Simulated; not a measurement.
# What PBE and HSE06 cost for Hf2N2O

The system is a crystal of composition Hf2N2O. A run at the HSE06 level (10 atoms, 4×4×2 k mesh) took 7.6 min, on 4 threads of an Intel Xeon at 2.5 GHz (Skylake/Cascade Lake). Every run below took under ten minutes.

Cell: 10 atoms, space group P2_1/m, edges of 4.254, 3.427 and 8.664 Å, angles of 90°, 100.4° and 90°, 12.43 Å³ per atom. Single points with forces, stress and bands on a path, run with an electronic-structure code. Settings: no spin polarisation. Hardware for each run: 4 threads of an Intel Xeon at 2.5 GHz (Skylake/Cascade Lake).
- PBE (plane waves to 420 eV with PAW; 6×8×4 mesh): 37 s; gap 1.21 eV, pressure 4.2 GPa, largest force 0.330 eV/Å
- r²SCAN (plane waves to 500 eV with PAW; 6×8×4 mesh; also fields on a grid): 60 s; gap 1.58 eV, pressure 0.0 GPa, largest force 0.003 eV/Å
- HSE06 (plane waves to 420 eV with PAW; 4×4×2 mesh; also fields on a grid): 7.6 min; gap 2.58 eV, pressure 0.0 GPa, largest force 0.094 eV/Å
- PBE0 (plane waves to 420 eV with PAW; 4×4×2 mesh): 4.4 min; gap 3.29 eV, pressure 0.1 GPa, largest force 0.093 eV/Å

No ratio to PBE is drawn for r²SCAN, HSE06 or PBE0, since the runs differ in settings.

Starting cell: 10 atoms, space group P2_1/m, edges of 4.279, 3.446 and 8.725 Å, angles of 90°, 100.4° and 90°, 12.66 Å³ per atom. Relaxations of cell and atoms, computed with an electronic-structure code. Settings: a 6×6×4 k mesh; no spin polarisation. Each run used 4 threads of an Intel Xeon at 2.5 GHz (Skylake/Cascade Lake).
- PBEsol (plane waves to 420 eV with PAW): 3.1 min; relaxed volume 12.21 Å³/atom, gap 1.11 eV
- r²SCAN (plane waves to 500 eV with PAW; also fields on a grid): 4.3 min; relaxed volume 12.43 Å³/atom, gap 1.63 eV

No cost ratio is given, since the runs differ in settings.

The HSE06 run was launched with `dft run input.yaml --threads 4 --pin off --max-ram 6451MiB --backend cpu --events-out ev --progress --plain --runs-dir out`.

Times are wall-clock times, each measured once on a host shared with other jobs, which makes it rough. The program was a development build of December 2026, and later builds may differ in speed. Gaps are read on the k mesh, which can miss the band edges. Results belong to these settings; their convergence is not shown here.
